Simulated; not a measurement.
# How long does HSE06 take for Si127C128?

The system is a supercell of composition Si127C128. A run at the HSE06 level (255 atoms, 1×1×1 shifted k mesh) took 6.2 min, on one NVIDIA GB200 GPU and 8 threads of an Arm Neoverse V2.

Cell: 255 atoms, edges of 12.312, 10.663 and 20.152 Å, angles of 90°, 10.37 Å³ per atom. Single point with forces, populations and analysis of states, run with an electronic-structure code. Settings: plane waves to 420 eV with PAW; a 1×1×1 shifted k mesh; spin-polarised; symmetry off. HSE06 took 6.2 min on one NVIDIA GB200 GPU and 8 threads of an Arm Neoverse V2. Result: largest force 0.353 eV/Å.

At one k point in this cell, the results of HSE06 may be off.

Starting cell: 255 atoms, edges of 12.312, 10.663 and 20.152 Å, angles of 90°, 10.37 Å³ per atom. Its atoms' positions may differ from those above. Relaxation of the atoms, run with an electronic-structure code. Further output: populations. Settings: plane waves to 420 eV with PAW; a 1×1×1 shifted k mesh; spin-polarised; symmetry off. PBEsol took 21 s on one NVIDIA GB200 GPU and 8 threads of an Arm Neoverse V2. Result: gap 0.40 eV, net moment 2.00 μB.

The HSE06 run was launched with `dft run in.yaml --threads 8 --pin off --max-ram 118750MiB --runs-dir r --events-out ev --progress --plain --backend cuda --devices 0, --max-vram 170GiB`.

Times are wall-clock times, each measured once on a shared host, where other jobs can slow it. Other jobs may have used the GPU too. The program was a development build of December 2026, and later builds may differ in speed. With spin, its times can include a search for a lower state. Gaps lie between the cell's highest filled and lowest empty level on the k mesh. Some runs may not have reached the lowest state. Results belong to these settings; their convergence is not shown here.
